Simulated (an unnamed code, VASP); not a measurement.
# How long does HSE06 take for In14AlAsP14?

The system is an interface cell of composition In14AlAsP14. A run at the HSE06 level (30 atoms, 4×4×1 k mesh) finished in 21 s in the unnamed code, on one NVIDIA GB200 GPU and 8 threads of an Arm Neoverse V2.

Cell: 30 atoms, edges of 4.012, 4.012 and 51.842 Å, angles of 90°, 90° and 120°. Single point with forces, populations and analysis of states, run with the unnamed code. Settings: plane waves to 420 eV with PAW; a 4×4×1 k mesh; no spin polarisation. HSE06 took 21 s on one NVIDIA GB200 GPU and 8 threads of an Arm Neoverse V2. Result: gap 1.25 eV, largest force 0.075 eV/Å.

The cell is the same as above. Single point with forces, stress and fields on a grid, run with VASP 6.6.1. Settings: plane waves to 400 eV with PAW (Al, As, In_d, P); a 6×6×1 k mesh; no spin polarisation; PBEsol. Result: gap 0.41 eV, largest force 0.026 eV/Å.

The HSE06 run was launched with `dft run in.yaml --threads 8 --pin off --max-ram 118750MiB --runs-dir r --events-out ev --progress --plain --backend cuda --devices 0, --max-vram 170GiB`.

Each time is the wall time of a single run on a shared host, where other jobs can slow it. Other jobs may have used the GPU too. The unnamed code was a development build of December 2026, and later builds may differ in speed. Gaps lie between the cell's highest filled and lowest empty level on the k mesh. Results belong to these settings; their convergence is not shown here.
